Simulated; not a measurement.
# Ge24H30: results and run times by method

Ge24H30 has 54 atoms, and is taken here as neutral and with spin multiplicity 1. A run at the PBE0-D4/def2-TZVP level (1332 basis functions) took 24 s, on one NVIDIA H100 GPU and 11 threads of an AMD EPYC 7R13 (Zen 3), building on an earlier run. Every run below took under a minute.

Neighbour distances: Ge–Ge 2.45 to 2.47 Å, Ge–H 1.56 Å. Single points, computed with an electronic-structure code. Settings: no search from other starts; density fitting. Each one ran with one NVIDIA H100 GPU and 11 threads of an AMD EPYC 7R13 (Zen 3).
- PBE-D4 (def2-TZVP, 1332 functions; started from an earlier run): 10 s; energy −49859.30328 hartree, HOMO–LUMO gap 3.56 eV
- r²SCAN-D4 (def2-SVP, 918 functions; started from an earlier run; also forces): 11 s; energy −49860.45498 hartree, HOMO–LUMO gap 3.97 eV, dipole 0.01 D
- HF (6-31G, 708 functions): 8.5 s; energy −49818.48154 hartree, HOMO–LUMO gap 9.88 eV
- B3LYP-D4 (6-31G, 708 functions): 10 s; energy −49859.53025 hartree, HOMO–LUMO gap 4.87 eV
- PBE0-D4 (def2-TZVP, 1332 functions; started from an earlier run): 24 s; energy −49860.62883 hartree, HOMO–LUMO gap 5.10 eV

No ratio to PBE-D4/def2-TZVP is drawn for r²SCAN-D4/def2-SVP, B3LYP-D4/6-31G or PBE0-D4/def2-TZVP, because of different settings or a start from an earlier run.

The PBE0-D4/def2-TZVP run was launched with `dft run in.yaml --threads 11 --pin off --events-out ev --progress --plain --max-ram 174080MiB --backend cuda --devices 0, --max-vram 75GiB`.

Each time is the wall time of a single run on a host shared with other jobs, which makes it rough. The times of the program are those of a development build of December 2026. The results hold for the settings shown, and need not be converged.
